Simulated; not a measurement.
# The cost of calculations on Al14Ge2O24

The system is a supercell of composition Al14Ge2O24 with a charge of +1 per cell. A run at the HSE06 level (40 atoms, 1×1×1 shifted k mesh) needed 42 s, on one NVIDIA H100 GPU and 5 threads of an AMD EPYC 7R13 (Zen 3). Every run below took under a minute.

Cell: 40 atoms, edges of 5.139, 10.279 and 10.279 Å, angles of 55.3°, 8.56 Å³ per atom. Single points with forces, populations and analysis of states, run with an electronic-structure code. Settings: a 1×1×1 shifted k mesh; spin-polarised; symmetry off.

| Method | Basis | Gap (eV) | Largest force (eV/Å) | Net moment (μB) | Wall time | Hardware |
| --- | --- | --- | --- | --- | --- | --- |
| r²SCAN | PAW, 500 eV | 0.94 | 0.184 | 1.00 | 32 s | 5 threads, AMD EPYC 7R13 (Zen 3) |
| HSE06 | PAW, 420 eV | 1.80 | 0.227 | 1.00 | 42 s | 1 × NVIDIA H100 + 5 threads, AMD EPYC 7R13 (Zen 3) |

No ratio is drawn from the two times, since the runs differ in hardware and settings. At one k point in this cell, the results of HSE06 may be off. A busy host probably lengthened the run of HSE06.

The HSE06 run was launched with `dft run in.yaml --threads 5 --pin off --max-ram 61750MiB --runs-dir r --events-out ev --progress --plain --backend cuda --devices 0, --max-vram 37GiB`.

Times are wall-clock times, each measured once on a shared host, where other jobs can slow it. Other jobs may have used the GPU too. The times of the program are those of a development build of December 2026. With spin, its times can include a search for a lower state. Gaps lie between the cell's highest filled and lowest empty level on the k mesh. The 1×1×1 mesh is coarse, and a denser one would cost more. The results hold for the settings shown, and need not be converged.
